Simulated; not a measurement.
# Timings for Ga4Te5: PBE, PBE0 and more

Ga4Te5 has 9 atoms, and is taken here as neutral and with spin multiplicity 1. A run at the PBE0-D4/def2-SVP level (258 basis functions) took 7.0 s, on 4 threads of an AMD EPYC 9R45 (Zen 5), building on an earlier run. Every run below took under ten seconds.

Neighbour distances: Te–Te 2.92 Å, Ga–Te 2.53 to 3.21 Å, Ga–Ga 2.90 Å. Single points, computed with an electronic-structure code. Settings: def2-SVP (258 functions); no search from other starts; core potential; started from an earlier run. Each one ran with 4 threads of an AMD EPYC 9R45 (Zen 5).

| Method | Energy (hartree) | HOMO–LUMO gap (eV) | Dipole (D) | Wall time | Notes |
| --- | --- | --- | --- | --- | --- |
| PBE-D4 | −9037.75646 | 1.22 | 1.55 | 3.1 s | also forces |
| r²SCAN-D4 | −9039.40330 | 1.41 | – | 5.5 s |  |
| PBE0-D4 | −9037.98162 | 2.58 | – | 7.0 s |  |

No ratio to PBE-D4 is drawn for r²SCAN-D4 or PBE0-D4, since the runs differ in settings.

The PBE0-D4 run was launched with `dft run in.yaml --threads 4 --pin off --events-out ev --progress --plain --max-ram 6963MiB`.

Times are wall-clock times, each measured once on a host shared with other jobs, which makes it rough. The program was a development build of December 2026, and later builds may differ in speed. Results belong to these settings; their convergence is not shown here.
